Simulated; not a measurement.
# How long does r²SCAN take for C5H6BF?

C5H6BF (SMILES BC1=CC(F)C=C1) has 13 atoms, and is taken here as neutral and with spin multiplicity 1. A run at the r²SCAN-D4/def2-SVP level (128 basis functions) took 2.1 s, on 2 threads of an Intel Xeon at 2.7 GHz.

Neighbour distances include: C–F 1.37 Å, C–C 1.33 to 1.50 Å, B–C 1.54 Å, C–H 1.07 to 1.10 Å. Single points, computed with an electronic-structure code. Hardware for each run: 2 threads of an Intel Xeon at 2.7 GHz.
- r²SCAN-D4 (def2-SVP, 128 functions; no search from other starts): 2.1 s; energy −318.34080 hartree, HOMO–LUMO gap 2.96 eV
- HF (STO-3G, 41 functions): 0.28 s; energy −312.85223 hartree

No cost ratio is given, since the runs differ in settings.

The r²SCAN-D4/def2-SVP run was launched with `dft run input.yaml --threads 2 --pin off --max-ram 5220MiB --events-out events.jsonl --progress --plain --runs-dir runs`.

Times are wall-clock times, each measured once on a host shared with other jobs, which makes it rough. The times of the program are those of a development build of December 2026. Unless noted, its times include a search for a lower state from other starts. Results belong to these settings; their convergence is not shown here.
